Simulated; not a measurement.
The cost of calculations on CH5InSi2

CH5InSi2 has 9 atoms, and is taken here as neutral and with spin multiplicity 1. A run at the r²SCAN-D4/def2-SVP level (101 basis functions) took 1.5 s, on 2 threads of an Intel Xeon Platinum 8375C (Ice Lake).

Neighbour distances include: In–Si 2.64 Å, Si–C 1.82 Å, In–H 1.73 Å, Si–H 1.48 Å. Single points, computed with an electronic-structure code. Hardware for each run: 2 threads of an Intel Xeon Platinum 8375C (Ice Lake).

Method     Basis                     Energy (hartree)  HOMO–LUMO gap (eV)  Wall time  Notes
r²SCAN-D4  def2-SVP (101 functions)  −809.90946        2.55                1.5 s      no search from other starts; core potential
HF         STO-3G (55 functions)     −6294.29205       –                   0.56 s

No ratio is drawn from the two times, since the runs differ in settings.

The r²SCAN-D4/def2-SVP run was launched with:
    dft run input.yaml --threads 2 --pin off --max-ram 4350MiB --events-out events.jsonl --progress --plain --runs-dir runs

Times are wall-clock times, each measured once on a shared host, where other jobs can slow it. The times of the program are those of a development build of December 2026. Unless noted, its times include a search for a lower state from other starts. The results hold for the settings shown, and need not be converged.
